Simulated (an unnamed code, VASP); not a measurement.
# How long does HSE06 take for CsSnI3?

The system is a periodic cell of composition CsSnI3. A run at the HSE06 level (40 atoms, 1×1×1 shifted k mesh) needed 2.7 min in the unnamed code, on one NVIDIA H100 GPU and 2 threads of an AMD EPYC 7R13 (Zen 3).

Cell: 40 atoms, space group Pm-3m, edges of 12.314 Å, angles of 90°, 46.69 Å³ per atom. Single points with forces, populations and analysis of states, computed with the unnamed code. Settings: no spin polarisation.

| Method | Basis | k mesh | Gap (eV) | Wall time | Hardware | Notes |
| --- | --- | --- | --- | --- | --- | --- |
| PBEsol | PAW, 420 eV | 1×1×1 | 0.08 | 66 s | 2 threads, AMD EPYC 7R13 (Zen 3) | also stress |
| r²SCAN | PAW, 500 eV | 1×1×1 | 0.32 | 1.8 min | 2 threads, AMD EPYC 7R13 (Zen 3) |  |
| HSE06 | PAW, 420 eV | 1×1×1 shifted | 2.79 | 2.7 min | 1 × NVIDIA H100 + 2 threads, AMD EPYC 7R13 (Zen 3) | symmetry off |

No ratio to PBEsol is drawn for r²SCAN or HSE06, since the runs differ in hardware or settings.

The cell is the same as above. Single points, run with VASP 6.6.1. Settings: no spin polarisation.

| Method | Basis | k mesh | Gap (eV) | Pressure (GPa) | Hardware | Notes |
| --- | --- | --- | --- | --- | --- | --- |
| PBEsol | PAW (Cs_sv, I, Sn_d), 520 eV | 1×1×1 | – | 1.0 | 1 MPI rank, Intel Xeon Platinum 8259CL (Cascade Lake) |  |
| r²SCAN | PAW (Cs_sv, I, Sn_d), 550 eV | 1×1×1 shifted | 2.37 | 0.4 | 4 MPI ranks, Intel Xeon Platinum 8488C (Sapphire Rapids) | symmetry off |
| HSE06 | PAW (Cs_sv, I, Sn_d), 400 eV | 1×1×1 shifted | 2.80 | 0.4 | 4 MPI ranks, Intel Xeon Platinum 8488C (Sapphire Rapids) | PRECFOCK = Fast; symmetry off; also fields on a grid |
| HSE06 | PAW (Cs_sv, I, Sn_d), 520 eV | 1×1×1 | 0.66 | 2.3 | 1 × NVIDIA H100 + 1 MPI rank, Intel Xeon Platinum 8481C (Sapphire Rapids) | PRECFOCK = Fast |

The HSE06 (unnamed code) run was launched with `dft run in.yaml --threads 2 --pin off --max-ram 30400MiB --runs-dir r --events-out ev --progress --plain --backend cuda --devices 0, --max-vram 18GiB`.

Each time is the wall time of a single run on a shared host, where other jobs can slow it. Other jobs may have used the GPU too. The unnamed code was a development build of December 2026, and later builds may differ in speed. Gaps are read on the k mesh, which can miss the band edges. The results hold for the settings shown, and need not be converged.
